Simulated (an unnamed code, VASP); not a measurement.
# The cost of calculations on In7Ga5P12

The system is an interface cell of composition In7Ga5P12. A run at the HSE06 level (24 atoms, 4×4×1 k mesh) needed 24 s in the unnamed code, on one NVIDIA H100 GPU and 4 threads of an AMD EPYC 7R13 (Zen 3).

Cell: 24 atoms, edges of 4.156, 4.156 and 33.091 Å, angles of 90°. Single point with forces, populations and analysis of states, computed with the unnamed code. Settings: plane waves to 420 eV with PAW; a 4×4×1 k mesh; no spin polarisation. HSE06 took 24 s on one NVIDIA H100 GPU and 4 threads of an AMD EPYC 7R13 (Zen 3). Result: gap 1.28 eV, largest force 0.025 eV/Å.

The cell is the same as above. Single point with forces and stress, computed with VASP 6.6.1. Settings: plane waves to 400 eV with PAW (Ga_d, In_d, P); a 6×6×1 k mesh; no spin polarisation; PBEsol. Result: gap 0.56 eV.

The HSE06 run was launched with `dft run in.yaml --threads 4 --pin off --max-ram 42750MiB --runs-dir r --events-out ev --progress --plain --backend cuda --devices 0, --max-vram 37GiB`.

Times are wall-clock times, each measured once on a shared host, where other jobs can slow it. Other jobs may have used the GPU too. The unnamed code was a development build of December 2026, and later builds may differ in speed. Gaps lie between the cell's highest filled and lowest empty level on the k mesh. The results hold for the settings shown, and need not be converged.
